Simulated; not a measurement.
# What HF and r²SCAN cost for AlSi2H6O2Cl

AlSi2H6O2Cl (SMILES [AlH2][O][SiH2]O[SiH2]Cl) has 12 atoms, and is taken here as neutral and with spin multiplicity 1. A run at the r²SCAN-D4/def2-SVP level (130 basis functions) took 4.2 s, on 2 threads of an Arm Neoverse V1. Every run below took under ten seconds.

Neighbour distances include: Si–Cl 2.00 Å, Si–O 1.62 to 1.63 Å, Al–O 1.67 Å, Si–H 1.45 to 1.46 Å. Single points, computed with an electronic-structure code. Each run used 2 threads of an Arm Neoverse V1.

| Method | Basis | Energy (hartree) | HOMO–LUMO gap (eV) | Wall time | Notes |
| --- | --- | --- | --- | --- | --- |
| r²SCAN-D4 | def2-SVP (130 functions) | −1435.17798 | 5.75 | 4.2 s | no search from other starts |
| HF | STO-3G (52 functions) | −1416.14226 | – | 0.42 s |  |

No ratio is drawn from the two times, since the runs differ in settings.

The r²SCAN-D4/def2-SVP run was launched with `dft run input.yaml --threads 2 --pin off --max-ram 6090MiB --events-out events.jsonl --progress --plain --runs-dir runs`.

Each time is the wall time of a single run on a host shared with other jobs, which makes it rough. The times of the program are those of a development build of December 2026. Unless noted, its times include a search for a lower state from other starts. Results belong to these settings; their convergence is not shown here.
